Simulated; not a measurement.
# How long does ωB97M-V take for C2H4O2?

C2H4O2 has 8 atoms, and is taken here with a charge of −1 and with spin multiplicity 2. A run at the ωB97M-V/pcseg-2 level (176 basis functions) took 58 s, on 2 threads of an Arm Neoverse N1. Every run below took under a minute.

Neighbour distances: C–O 1.42 Å, C–H 1.10 Å. Single points, run with an electronic-structure code. Settings: unrestricted. Each one ran with 2 threads of an Arm Neoverse N1.
- CAM-B3LYP-D3(BJ)-ATM (def2-TZVP, 148 functions; density fitting; also forces): 11 s; energy −228.90275 hartree
- ωB97M-V (pcseg-2, 176 functions): 58 s; energy −228.93100 hartree

No cost ratio is given, since the runs differ in settings.

The ωB97M-V/pcseg-2 run was launched with `dft run in.yaml --threads 2 --pin off --events-out ev --progress --plain --max-ram 4352MiB`.

Times are wall-clock times, each measured once on a host shared with other jobs, which makes it rough. The program was a development build of December 2026, and later builds may differ in speed. Unless noted, its times include a search for a lower state from other starts. The results hold for the settings shown, and need not be converged.
